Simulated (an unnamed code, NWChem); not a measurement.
# Timings for BSiH7: BLYP, B3LYP and more

BSiH7 has 9 atoms, and is taken here as neutral and with spin multiplicity 1. A geometry optimisation at the B3LYP/def2-SVP level (67 basis functions) needed 21 s in the unnamed code, on 1 thread of an Intel Xeon at 2.6 GHz (Ice Lake).

Neighbour distances at the start: B–Si 1.97 Å, Si–H 1.49 to 1.50 Å, B–H 1.21 Å, H–H 0.72 Å. No bond of normal length joins BSiH5 and H2, which come within 2.13 Å. Geometry optimisation, run with the unnamed code. Settings: def2-SVP (67 functions). B3LYP took 21 s on 1 thread of an Intel Xeon at 2.6 GHz (Ice Lake). Result: energy −318.39851 hartree, dipole 1.76 D.

Neighbour distances at the start: B–Si 1.97 Å, Si–H 1.50 Å, B–H 1.21 Å, H–H 0.72 Å. No bond of normal length joins BSiH5 and H2, which come within 2.05 Å. Geometry optimisation, computed with the unnamed code. Settings: def2-SVP (67 functions). r²SCAN-D4 took 25 s on 1 thread of an AMD EPYC 9R45 (Zen 5). Result: energy −318.33233 hartree, dipole 1.50 D.

Another geometry was used too. Neighbour distances: B–Si 2.01 Å, Si–H 1.49 Å, B–H 1.19 to 1.20 Å, H–H 0.75 Å. No bond of normal length joins H2 and BSiH5, which come within 2.61 Å. Single point, run with NWChem 7.3.0. Settings: STO-3G, BLYP-D3(BJ). Result: energy −314.72578 hartree.

The B3LYP/def2-SVP run was launched with `dft run input.yaml --threads 1 --pin off --max-ram 2048MiB --backend cpu --events-out ev --progress --plain --runs-dir out`.

Each time is the wall time of a single run on a host shared with other jobs, which makes it rough. The unnamed code was a development build of December 2026, and later builds may differ in speed. Unless noted, its times include a search for a lower state from other starts. The results hold for the settings shown, and need not be converged.
